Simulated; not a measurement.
# C9H20IN at 6 levels of theory: results, times and hardware

C9H20IN (SMILES CCCC[N+]1(C)CCCC1.[I-]) has 31 atoms, and is taken here as neutral and with spin multiplicity 1. A run at the MP2/def2-SVP level (266 basis functions) took 12 s, on 4 threads of an Arm Neoverse V1, building on an earlier run. Every run below took under a minute.

Neighbour distances: C–N 1.49 to 1.51 Å, C–C 1.51 to 1.55 Å, C–H 1.10 to 1.11 Å. No bond of normal length joins C9H20N and I, which come within 2.66 Å. Single points, computed with an electronic-structure code. Settings: no search from other starts. Each one ran with 4 threads of an Arm Neoverse V1.
- BLYP-D4 (def2-TZVP, 480 functions; core potential; started from an earlier run): 14 s; energy −707.35584 hartree, HOMO–LUMO gap 2.81 eV
- PBE-D4 (def2-TZVP, 480 functions; core potential; started from an earlier run; also forces): 16 s; energy −707.04116 hartree, HOMO–LUMO gap 2.99 eV, dipole 13.10 D
- r²SCAN-D4 (def2-TZVP, 480 functions; core potential; started from an earlier run): 23 s; energy −707.46967 hartree, HOMO–LUMO gap 3.78 eV
- HF (STO-3G, 97 functions): 1.2 s; energy −7252.72638 hartree, HOMO–LUMO gap 13.90 eV
- PBE0-D4 (def2-TZVP, 480 functions; core potential; started from an earlier run): 31 s; energy −707.13960 hartree, HOMO–LUMO gap 4.80 eV
- MP2 (def2-SVP, 266 functions; 14 frozen orbitals; core potential; started from an earlier run): 12 s; energy −704.84500 hartree, correlation energy −1.58951 hartree

No ratio to PBE-D4/def2-TZVP is drawn for r²SCAN-D4/def2-TZVP, PBE0-D4/def2-TZVP or MP2/def2-SVP, since the runs differ in settings.

The MP2/def2-SVP run was launched with `dft run in.yaml --threads 4 --pin off --events-out ev --progress --plain --max-ram 6963MiB`.

Times are wall-clock times, each measured once on a shared host, where other jobs can slow it. The program was a development build of December 2026, and later builds may differ in speed. Results belong to these settings; their convergence is not shown here.
